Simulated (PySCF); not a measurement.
# What PBE and B3LYP cost for C3H9NSi

C3H9NSi (SMILES [SiH3]NC1CC1) has 14 atoms, and is taken here as neutral and with spin multiplicity 1. An NMR calculation at the B3LYP/pcSseg-1 level (137 basis functions) took 6.8 s in PySCF, on 1 thread of an Intel Xeon 6975P-C (Granite Rapids). Every run below took under a minute.

Neighbour distances include: Si–N 1.74 Å, C–N 1.43 Å, C–C 1.50 Å, Si–H 1.49 to 1.50 Å. NMR calculations, run with PySCF 2.14.0 (with in-house routines). Settings: pcSseg-1 (137 functions); density fitting.

| Method | Mean C shielding (ppm) | Mean H shielding (ppm) | HOMO–LUMO gap (eV) | Wall time | Hardware |
| --- | --- | --- | --- | --- | --- |
| OPBE | 168.1 | 29.17 | 5.70 | 9.9 s | 1 thread, Intel Xeon 6975P-C (Granite Rapids) |
| PBE | 162.7 | 29.12 | 5.48 | 10 s | 1 thread, Intel Xeon 6975P-C (Granite Rapids) |
| B3LYP | 163.1 | 29.42 | 7.24 | 6.8 s | 1 thread, Intel Xeon 6975P-C (Granite Rapids) |
| PBE0 | 168.6 | 29.27 | 7.70 | 11 s | 1 thread, Arm Neoverse V1 |

At the same numerical settings on the same kind of machine, B3LYP took about 0.66 times as long as PBE. A ratio under one can come from fewer iterations or a quieter host. No ratio to PBE is drawn for PBE0, since the runs differ in hardware.

Times are wall-clock times, each measured once on a host shared with other jobs, which makes it rough. The results hold for the settings shown, and need not be converged.
